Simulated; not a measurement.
# AlSi2H3Cl: results and run times by method

AlSi2H3Cl (SMILES [Si]=[SiH][AlH2-][Cl]) has 7 atoms, and is taken here with a charge of −1 and with spin multiplicity 3, which need not be its ground state. A run at the r²SCAN-D4/def2-SVPD level (123 basis functions) needed 4.5 s, on 2 threads of an Intel Xeon Platinum 8259CL (Cascade Lake). Every run below took under ten seconds.

Neighbour distances include: Al–Cl 2.11 Å, Si–Si 2.21 Å, Al–Si 2.43 Å, Si–H 1.58 Å. Single points, computed with an electronic-structure code. Settings: unrestricted. Each one ran with 2 threads of an Intel Xeon Platinum 8259CL (Cascade Lake).
- r²SCAN-D4 (def2-SVPD, 123 functions; no search from other starts): 4.5 s; energy −1282.95379 hartree
- HF (STO-3G, 39 functions): 1.1 s; energy −1266.40471 hartree

No cost ratio is given, since the runs differ in settings.

The r²SCAN-D4/def2-SVPD run was launched with `dft run input.yaml --threads 2 --pin off --max-ram 4350MiB --events-out events.jsonl --progress --plain --runs-dir runs`.

Each time is the wall time of a single run on a host shared with other jobs, which makes it rough. The program was a development build of December 2026, and later builds may differ in speed. Unless noted, its times include a search for a lower state from other starts. The results hold for the settings shown, and need not be converged.
